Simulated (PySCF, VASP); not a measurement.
# What G₀W₀@PBE0 cost for BSiH4OCl

The system is BSiH4OCl in a periodic box. A run at the G₀W₀@PBE0 level (8 atoms, 1×1×1 k mesh) needed 30 s in PySCF, on 2 threads of an Arm Neoverse V1, building on an earlier run.

Cell: 8 atoms, edges of 12.000, 13.000 and 14.000 Å, angles of 90°. Single points, computed with PySCF 2.14.0. Settings: Gaussian basis 6-31g* (all-electron); a 1×1×1 k mesh; no spin polarisation; integrals read from an earlier run. Each one ran with 2 threads of an Arm Neoverse V1.

| Method | Gap (eV) | Correlation energy (eV/atom) | Wall time | Notes |
| --- | --- | --- | --- | --- |
| RPA@PBE | – | −2.587 | 36 s | 12 frozen bands; time includes a second solve with a finite-size correction |
| G₀W₀@PBE0 | 11.58 | – | 30 s | 12 frozen bands |

No ratio is drawn from the two times, because of a start from an earlier run. The 11.58 eV of G₀W₀@PBE0 is a quasiparticle gap; its starting point has 7.54 eV.

The cell is the same as above. Single point with forces and stress, run with VASP 6.6.1. Settings: plane waves to 520 eV with PAW (B, Cl, H, O, Si); a 1×1×1 k mesh; no spin polarisation. PBE result: gap 5.09 eV, largest force 0.600 eV/Å.

The forces show that the atoms are well away from equilibrium.

The G₀W₀@PBE0 run was launched with `OMP_NUM_THREADS=2 python -u run.py > log`.

Each time is the wall time of a single run on a host shared with other jobs, which makes it rough. Gaps lie between the cell's highest filled and lowest empty level on the k mesh. Results belong to these settings; their convergence is not shown here.
